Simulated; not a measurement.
Ge4Si2: results and run times by method

Ge4Si2 has 6 atoms, and is taken here with a charge of +1 and with spin multiplicity 2. A run at the RPA@PBE/def2-TZVP level (266 basis functions) finished in 19 s, on 4 threads of an Arm Neoverse V1, building on an earlier run. Every run below took under a minute.

Neighbour distances: Ge–Ge 2.47 to 2.60 Å, Ge–Si 2.39 to 2.40 Å. Single points, computed with an electronic-structure code. Settings: def2-TZVP (266 functions); unrestricted; no search from other starts; started from an earlier run. Hardware for each run: 4 threads of an Arm Neoverse V1.

Method     Energy (hartree)  Correlation energy (hartree)  Wall time  Notes
PBE-D4     −8885.27278       –                             10 s       also forces
revPBE-D4  −8886.06861       –                             10 s
r²SCAN-D4  −8886.68684       –                             28 s
HF         −8879.05584       –                             39 s
PBE0-D4    −8885.49976       –                             30 s
MP2        −8880.19555       −1.13971                      43 s       46 frozen orbitals
RPA@PBE    −8880.66864       −1.73999                      19 s       46 frozen orbitals

No ratio to PBE-D4 is drawn for the higher levels, since the runs differ in settings. ⟨S²⟩ of the unrestricted determinant reaches 1.22, against 0.75 for a pure spin state.

The RPA@PBE run was launched with:
    dft run in.yaml --threads 4 --pin off --events-out ev --progress --plain --max-ram 4787MiB

Times are wall-clock times, each measured once on a shared host, where other jobs can slow it. The program was a development build of December 2026, and later builds may differ in speed. The results hold for the settings shown, and need not be converged.
